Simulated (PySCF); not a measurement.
# How long does PBE0 take for C5H11AsO?

C5H11AsO (SMILES OCC1CCC[AsH]1) has 18 atoms, and is taken here as neutral and with spin multiplicity 1. An NMR calculation at the PBE0/pcSseg-1 level (198 basis functions) needed 36 s in PySCF, on 1 thread of an Intel Xeon Platinum 8488C (Sapphire Rapids).

Neighbour distances include: C–As 1.98 to 2.01 Å, C–O 1.41 Å, C–C 1.52 to 1.53 Å, As–H 1.52 Å. NMR calculations, computed with PySCF 2.14.0 (with in-house routines). Settings: density fitting. Each one ran with 1 thread of an Intel Xeon Platinum 8488C (Sapphire Rapids).

| Method | Basis | Mean C shielding (ppm) | Mean H shielding (ppm) | HOMO–LUMO gap (eV) | Wall time | Notes |
| --- | --- | --- | --- | --- | --- | --- |
| BLYP | ANO-RCC-VDZP (166 functions) | 134.0 | 29.49 | 5.02 | 2.5 min | also fields on a grid |
| PBE0 | pcSseg-1 (198 functions) | 141.5 | 29.49 | 7.35 | 36 s | also field gradients |

No cost ratio is given, since the runs differ in settings.

Each time is the wall time of a single run on a host shared with other jobs, which makes it rough. Results belong to these settings; their convergence is not shown here.
